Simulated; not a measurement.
# C3H6AlLi at 2 levels of theory: results, times and hardware

C3H6AlLi has 11 atoms, and is taken here as neutral and with spin multiplicity 1. A run at the r²SCAN-D4/def2-SVP level (99 basis functions) finished in 5.7 s, on 2 threads of an AMD EPYC (Zen 3). Every run below took under ten seconds.

Neighbour distances include: Al–C 1.97 Å, C–C 1.36 to 1.49 Å, Li–C 1.89 to 2.42 Å, Al–H 1.57 Å. Single points, run with an electronic-structure code. Each one ran with 2 threads of an AMD EPYC (Zen 3).

| Method | Basis | Energy (hartree) | Wall time | Notes |
| --- | --- | --- | --- | --- |
| r²SCAN-D4 | def2-SVP (99 functions) | −367.52618 | 5.7 s | no search from other starts |
| HF | STO-3G (35 functions) | −361.96918 | 1.1 s |  |

No cost ratio is given, since the runs differ in settings.

The r²SCAN-D4/def2-SVP run was launched with `dft run input.yaml --threads 2 --pin off --max-ram 4350MiB --events-out events.jsonl --progress --plain --runs-dir runs`.

Times are wall-clock times, each measured once on a host shared with other jobs, which makes it rough. The times of the program are those of a development build of December 2026. Unless noted, its times include a search for a lower state from other starts. The results hold for the settings shown, and need not be converged.
